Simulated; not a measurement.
# CH4BGaSi: results and run times by method

CH4BGaSi has 8 atoms, and is taken here as neutral and with spin multiplicity 1. A run at the r²SCAN-D4/def2-SVP level (98 basis functions) needed 0.58 s, on 2 threads of an AMD EPYC 9R45 (Zen 5). Every run below took under ten seconds.

Neighbour distances include: Ga–Si 2.62 Å, B–Si 1.95 Å, B–C 1.44 Å, Si–H 1.51 Å. Single points, computed with an electronic-structure code. Each run used 2 threads of an AMD EPYC 9R45 (Zen 5).
- r²SCAN-D4 (def2-SVP, 98 functions; no search from other starts): 0.58 s; energy −2279.13668 hartree
- HF (STO-3G, 41 functions): 0.42 s; energy −2250.35601 hartree

No cost ratio is given, since the runs differ in settings.

The r²SCAN-D4/def2-SVP run was launched with `dft run input.yaml --threads 2 --pin off --max-ram 4350MiB --events-out events.jsonl --progress --plain --runs-dir runs`.

Times are wall-clock times, each measured once on a host shared with other jobs, which makes it rough. The times of the program are those of a development build of December 2026. Unless noted, its times include a search for a lower state from other starts. Results belong to these settings; their convergence is not shown here.
